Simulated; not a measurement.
# The cost of calculations on C2H2LiP

C2H2LiP (SMILES [Li][C+]1C[P]1) has 6 atoms, and is taken here with a charge of +1 and with spin multiplicity 2. A run at the r²SCAN-D4/def2-SVP level (65 basis functions) took 2.2 s, on 2 threads of an Arm Neoverse V2. Every run below took under ten seconds.

Neighbour distances: C–P 1.76 to 1.82 Å, C–C 1.47 Å, Li–C 1.99 Å, C–H 1.09 Å. Single points, run with an electronic-structure code. Settings: unrestricted. Hardware for each run: 2 threads of an Arm Neoverse V2.

| Method | Basis | Energy (hartree) | Wall time | Notes |
| --- | --- | --- | --- | --- |
| r²SCAN-D4 | def2-SVP (65 functions) | −425.68705 | 2.2 s | no search from other starts |
| HF | STO-3G (26 functions) | −419.95342 | 0.22 s |  |

No cost ratio is given, since the runs differ in settings.

The r²SCAN-D4/def2-SVP run was launched with `dft run input.yaml --threads 2 --pin off --max-ram 4350MiB --events-out events.jsonl --progress --plain --runs-dir runs`.

Times are wall-clock times, each measured once on a host shared with other jobs, which makes it rough. The program was a development build of December 2026, and later builds may differ in speed. Unless noted, its times include a search for a lower state from other starts. The results hold for the settings shown, and need not be converged.
